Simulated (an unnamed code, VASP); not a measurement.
# HfRe2 at 2 levels of theory: results, times and hardware

The system is a crystal of composition HfRe2. A relaxation of cell and atoms at the r²SCAN level (6 atoms, 6×6×6 k mesh) needed 37 min in VASP, with 1 MPI rank on an Intel Xeon Platinum 8375C (Ice Lake).

Starting cell: 6 atoms, space group Fd-3m, edges of 5.199 Å, angles of 60°, 16.56 Å³ per atom. Relaxation of cell and atoms, computed with VASP 6.6.1. Settings: plane waves to 660 eV with PAW (Hf_pv, Re); a 6×6×6 k mesh; no spin polarisation. r²SCAN took 37 min with 1 MPI rank on an Intel Xeon Platinum 8375C (Ice Lake). Result: relaxed volume 17.06 Å³/atom, no gap.

The time of r²SCAN includes a first relaxation with PBE, which took 16 min.

Starting cell: 6 atoms, space group Fd-3m, edges of 5.168 Å, angles of 60°, 16.27 Å³ per atom. Relaxation of cell and atoms, computed with the unnamed code. Further output: fields on a grid. Settings: plane waves to 420 eV with PAW; an 8×8×8 k mesh; no spin polarisation. PBEsol result: relaxed volume 16.86 Å³/atom, no gap.

Each step of the r²SCAN run was launched with `mpirun -np 1 vasp_std > vasp.out`.

Each time is the wall time of a single run on a shared host, where other jobs can slow it. The unnamed code was a development build of December 2026. The results hold for the settings shown, and need not be converged.
